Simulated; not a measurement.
# The cost of calculations on CH2NO2Sb

CH2NO2Sb has 7 atoms, and is taken here as neutral and with spin multiplicity 1. A geometry optimisation at the PBE0/def2-SVPD level (134 basis functions) needed 86 s, on 2 threads of an Arm Neoverse V1.

Neighbour distances at the start include: Sb–O 1.96 to 1.97 Å, Sb–N 2.01 Å, C–Sb 2.60 Å, C–O 1.41 Å. Geometry optimisations, computed with an electronic-structure code. Settings: core potential.
- HF (def2-SVP, 92 functions): 2.0 min on 1 thread of an AMD EPYC (Zen 3); energy −482.23831 hartree, dipole 1.27 D
- PBE0 (def2-SVPD, 134 functions): 86 s on 2 threads of an Arm Neoverse V1; energy −484.32416 hartree, dipole 1.32 D

No ratio is drawn from the two times, since the runs differ in hardware and settings.

The PBE0/def2-SVPD run was launched with `dft run input.yaml --threads 2 --pin off --max-ram 3072MiB --backend cpu --events-out ev --progress --plain --runs-dir out`.

Times are wall-clock times, each measured once on a shared host, where other jobs can slow it. The program was a development build of December 2026, and later builds may differ in speed. Unless noted, its times include a search for a lower state from other starts. The results hold for the settings shown, and need not be converged.
